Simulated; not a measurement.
# C52P at 3 levels of theory: results, times and hardware

The system is a supercell of composition C52P with a charge of −2 per cell. A run at the HSE06 level (53 atoms, 1×1×1 shifted k mesh) needed 22 s, on 8 threads of an Intel Xeon 6975P-C (Granite Rapids), building on an earlier run. Every run below took under a minute.

Cell: 53 atoms, edges of 7.577 Å, angles of 60°, 5.80 Å³ per atom. Single points with forces, computed with an electronic-structure code. Settings: spin-polarised; total moment held. Hardware for each run: 8 threads of an Intel Xeon 6975P-C (Granite Rapids).
- PBE (plane waves to 420 eV with PAW (an earlier set); 2×2×2 shifted mesh; started from an earlier run; also populations, field gradients and analysis of states): 4.7 s; gap 0.11 eV, largest force 0.010 eV/Å, net moment 1.00 μB
- r²SCAN (plane waves to 500 eV with PAW (an earlier set); 2×2×2 shifted mesh): 11 s; gap 0.28 eV, largest force 0.111 eV/Å, net moment 1.00 μB
- HSE06 (plane waves to 420 eV with PAW (an earlier set); 1×1×1 shifted mesh; started from an earlier run; also populations, field gradients and analysis of states): 22 s; largest force 0.361 eV/Å

No ratio to PBE is drawn for r²SCAN or HSE06, since the runs differ in settings. At one k point in this cell, the results of HSE06 may be off.

The HSE06 run was launched with `dft run input.yaml --threads 8 --pin off --max-ram 18841MiB --backend cpu --events-out ev --progress --plain --runs-dir out`.

Times are wall-clock times, each measured once on a shared host, where other jobs can slow it. The times of the program are those of a development build of December 2026. With spin, its times can include a search for a lower state. Gaps lie between the cell's highest filled and lowest empty level on the k mesh. The 1×1×1 mesh is coarse, and a denser one would cost more. The results hold for the settings shown, and need not be converged.
